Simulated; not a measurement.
# How long does CCSD(T) take for CH5BGeO?

CH5BGeO (SMILES [BH2][GeH]1[CH2][O]1) has 9 atoms, and is taken here as neutral and with spin multiplicity 1. A run at the CCSD(T)/def2-TZVPP level (211 basis functions) took 3.0 min, on 2 threads of an Arm Neoverse V1. Every run below took under five minutes.

Neighbour distances include: Ge–O 1.86 Å, Ge–C 1.95 Å, B–Ge 2.00 Å, C–O 1.38 Å. Single points, run with an electronic-structure code. Hardware for each run: 2 threads of an Arm Neoverse V1.

| Method | Basis | Energy (hartree) | Correlation energy (hartree) | HOMO–LUMO gap (eV) | Dipole (D) | Wall time | Notes |
| --- | --- | --- | --- | --- | --- | --- | --- |
| BLYP-D4 | def2-TZVPP (211 functions) | −2218.19539 | – | 2.47 | – | 3.4 s |  |
| revPBE-D4 | def2-TZVPP (211 functions) | −2217.99024 | – | 2.50 | – | 3.1 s |  |
| B97M-V | def2-TZVPP (211 functions) | −2217.77293 | – | 2.76 | – | 16 s |  |
| r²SCAN-D4 | def2-TZVPP (211 functions) | −2218.08530 | – | 2.85 | 1.66 | 7.5 s | also forces |
| HSE06-D4 | def2-TZVPP (211 functions) | −2217.73761 | – | 3.46 | – | 5.5 s |  |
| PBE0-D4 | def2-TZVPP (211 functions) | −2217.74497 | – | 4.22 | – | 4.2 s |  |
| ωB97X-V | def2-TZVPP (211 functions) | −2217.93369 | – | 8.36 | – | 13 s |  |
| B2PLYP | def2-TZVPP (211 functions) | −2217.68813 | – | – | – | 8.5 s | 12 frozen orbitals |
| MP2 | def2-QZVPP (410 functions) | −2216.77677 | −1.06715 | – | – | 32 s | 12 frozen orbitals |
| RPA@PBE | def2-TZVPP (211 functions) | −2216.83902 | −1.24414 | – | – | 9.0 s | 12 frozen orbitals |
| CCSD(T) | def2-TZVPP (211 functions) | −2216.48604 | −0.82497 | – | – | 3.0 min | 12 frozen orbitals |

With matching settings and hardware, B2PLYP/def2-TZVPP took about 2.5 times as long as BLYP-D4/def2-TZVPP, RPA@PBE/def2-TZVPP about 2.7 times and CCSD(T)/def2-TZVPP about 53 times. No ratio to BLYP-D4/def2-TZVPP is drawn for r²SCAN-D4/def2-TZVPP or MP2/def2-QZVPP, since the runs differ in settings.

The CCSD(T)/def2-TZVPP run was launched with `dft run in.yaml --threads 2 --pin off --events-out ev --progress --plain --max-ram 4352MiB`.

Times are wall-clock times, each measured once on a shared host, where other jobs can slow it. The program was a development build of December 2026, and later builds may differ in speed. Unless noted, its times include a search for a lower state from other starts. Results belong to these settings; their convergence is not shown here.
